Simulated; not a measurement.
# How long does CCSD(T) take for C6H12S?

C6H12S (SMILES CC1CCC(S)C1) has 19 atoms, and is taken here as neutral and with spin multiplicity 1. A run at the CCSD(T)/def2-SVP level (162 basis functions) took 2.1 min, on 2 threads of an Arm Neoverse V1. Every run below took under five minutes.

Neighbour distances: C–S 1.83 Å, C–C 1.52 to 1.55 Å, S–H 1.35 Å, C–H 1.10 to 1.11 Å. Single points, run with an electronic-structure code. Each one ran with 2 threads of an Arm Neoverse V1.
- MP2 (def2-TZVPP, 396 functions; 11 frozen orbitals): 31 s; energy −633.03822 hartree, correlation energy −1.21512 hartree
- CCSD(T) (def2-SVP, 162 functions; 11 frozen orbitals): 2.1 min; energy −632.54082 hartree, correlation energy −1.10709 hartree

No cost ratio is given, since the runs differ in settings.

Another geometry was used too. Neighbour distances: C–S 1.83 Å, C–C 1.52 to 1.54 Å, S–H 1.33 Å, C–H 1.09 to 1.10 Å. Single point, run with an electronic-structure code. Settings: def2-SVP (162 functions); no search from other starts. r²SCAN-D4 took 5.1 s on 2 threads of an Arm Neoverse V1. Result: energy −633.58878 hartree, HOMO–LUMO gap 5.79 eV.

The CCSD(T)/def2-SVP run was launched with `dft run input.yaml --threads 2 --pin off --max-ram 5220MiB --events-out events.jsonl --progress --plain --runs-dir runs`.

Times are wall-clock times, each measured once on a host shared with other jobs, which makes it rough. The times of the program are those of a development build of December 2026. Unless noted, its times include a search for a lower state from other starts. The results hold for the settings shown, and need not be converged.
